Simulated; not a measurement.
# CH9AlNSi at 4 levels of theory: results, times and hardware

CH9AlNSi (SMILES [CH3][AlH][NH2+][SiH3]) has 13 atoms, and is taken here with a charge of +1 and with spin multiplicity 1. A run at the CCSD(T)/def2-SVP level (109 basis functions) needed 4.2 s, on 2 threads of an Intel Xeon 6975P-C (Granite Rapids). Every run below took under ten seconds.

Neighbour distances include: Si–N 1.89 Å, Al–N 2.00 Å, Al–C 1.93 Å, Si–H 1.49 to 1.50 Å. Single points, computed with an electronic-structure code. Hardware for each run: 2 threads of an Intel Xeon 6975P-C (Granite Rapids).
- PBE0 (def2-TZVPD, 241 functions; also forces): 7.2 s; energy −629.69129 hartree, HOMO–LUMO gap 7.09 eV
- MP2 (def2-TZVPP, 272 functions; 12 frozen orbitals): 5.4 s; energy −628.89343 hartree, correlation energy −0.59675 hartree
- CCSD(T) (def2-SVP, 109 functions; 12 frozen orbitals): 4.2 s; energy −628.55698 hartree, correlation energy −0.55833 hartree

No ratio to PBE0/def2-TZVPD is drawn for MP2/def2-TZVPP or CCSD(T)/def2-SVP, since the runs differ in settings.

Another geometry was used too. Neighbour distances include: Si–N 1.88 Å, Al–N 1.98 Å, Al–C 1.96 Å, Si–H 1.46 Å. Single point, computed with an electronic-structure code. Settings: def2-SVP (109 functions); no search from other starts. r²SCAN-D4 took 1.4 s on 2 threads of an Intel Xeon 6975P-C (Granite Rapids). Result: energy −629.63576 hartree, HOMO–LUMO gap 5.66 eV.

The CCSD(T)/def2-SVP run was launched with `dft run input.yaml --threads 2 --pin off --max-ram 4350MiB --events-out events.jsonl --progress --plain --runs-dir runs`.

Times are wall-clock times, each measured once on a shared host, where other jobs can slow it. The program was a development build of December 2026, and later builds may differ in speed. Unless noted, its times include a search for a lower state from other starts. Results belong to these settings; their convergence is not shown here.
